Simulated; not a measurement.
# What PBE and r²SCAN cost for Sb2Se3

The system is a crystal of composition Sb2Se3. A run at the r²SCAN level (10 atoms, 6×10×4 k mesh) needed 2.0 min, on 1 thread of an Intel Xeon 6975P-C (Granite Rapids). Every run below took under five minutes.

Cell: 10 atoms, space group P2_1/m, edges of 7.520, 4.062 and 10.216 Å, angles of 90°, 90.5° and 90°, 31.20 Å³ per atom. Single points, computed with an electronic-structure code. Settings: a 6×10×4 k mesh; no spin polarisation. Each one ran with 1 thread of an Intel Xeon 6975P-C (Granite Rapids).
- PBE (plane waves to 420 eV with PAW; started from an earlier run; also analysis of states): 76 s; gap 0.59 eV
- r²SCAN (plane waves to 500 eV with PAW; also forces and stress): 2.0 min; gap 0.76 eV, pressure −1.1 GPa, largest force 0.180 eV/Å

No cost ratio is given, since the runs differ in settings.

The r²SCAN run was launched with `dft run input.yaml --threads 1 --pin off --max-ram 2560MiB --backend cpu --events-out ev --progress --plain --runs-dir out`.

Each time is the wall time of a single run on a shared host, where other jobs can slow it. The program was a development build of December 2026, and later builds may differ in speed. Gaps are read on the k mesh, which can miss the band edges. The results hold for the settings shown, and need not be converged.
